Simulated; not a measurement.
# NaSiH3S at 6 levels of theory: results, times and hardware

NaSiH3S has 6 atoms, and is taken here as neutral and with spin multiplicity 1. A run at the CCSD(T)/def2-TZVPP level (158 basis functions) finished in 19 s, on 2 threads of an Arm Neoverse V2. Every run below took under a minute.

Neighbour distances include: Si–S 2.28 Å, Na–S 2.76 Å, Na–Si 2.71 Å, S–H 1.34 Å. Single points, computed with an electronic-structure code. Settings: def2-TZVPP (158 functions). Hardware for each run: 2 threads of an Arm Neoverse V2.

| Method | Energy (hartree) | Correlation energy (hartree) | HOMO–LUMO gap (eV) | Wall time | Notes |
| --- | --- | --- | --- | --- | --- |
| PBE-D4 | −851.38241 | – | – | 1.6 s |  |
| r²SCAN-D4 | −851.73506 | – | – | 3.5 s |  |
| B3LYP-D4 | −851.88191 | – | – | 2.1 s |  |
| PBE0-D4 | −851.45870 | – | 3.59 | 2.2 s |  |
| ωB97M-V | −851.75235 | – | – | 8.0 s |  |
| CCSD(T) | −850.64412 | −0.54464 | – | 19 s | 11 frozen orbitals |

At the same numerical settings on the same kind of machine, r²SCAN-D4 took about 2.1 times as long as PBE-D4, ωB97M-V about 4.9 times and CCSD(T) about 11 times.

The CCSD(T) run was launched with `dft run in.yaml --threads 2 --pin off --events-out ev --progress --plain --max-ram 4352MiB`.

Times are wall-clock times, each measured once on a host shared with other jobs, which makes it rough. The program was a development build of December 2026, and later builds may differ in speed. Unless noted, its times include a search for a lower state from other starts. The results hold for the settings shown, and need not be converged.
